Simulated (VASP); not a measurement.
What PBE and r²SCAN cost for Be4Se3

The system is a crystal of composition Be4Se3. A run at the r²SCAN level (7 atoms, 6×6×6 k mesh) finished in 7.2 min in VASP, with 1 MPI rank on an AMD EPYC (Zen 5). Every run below took under ten minutes.

Cell: 7 atoms, space group P-62m, edges of 6.231, 6.231 and 4.650 Å, angles of 90°, 90° and 120°, 22.34 Å³ per atom. Single points with forces and stress, computed with VASP 6.6.1. Settings: a 6×6×6 k mesh; no spin polarisation.

Method  Basis                 Gap (eV)  Pressure (GPa)  Largest force (eV/Å)  Wall time  Hardware
PBE     PAW (Be, Se), 520 eV  0.69      0.1             0.010                 2.6 min    1 MPI rank, AMD EPYC 7R13 (Zen 3)
r²SCAN  PAW (Be, Se), 660 eV  0.97      −0.5            0.097                 7.2 min    1 MPI rank, AMD EPYC (Zen 5)

No ratio is drawn from the two times, since the runs differ in hardware and settings. The time of r²SCAN includes a first step with PBE, which took 1.8 min.

Each step of the r²SCAN run was launched with:
    mpirun -np 1 vasp_std > vasp.out

Each time is the wall time of a single run on a shared host, where other jobs can slow it. Gaps are read on the k mesh, which can miss the band edges. The results hold for the settings shown, and need not be converged.
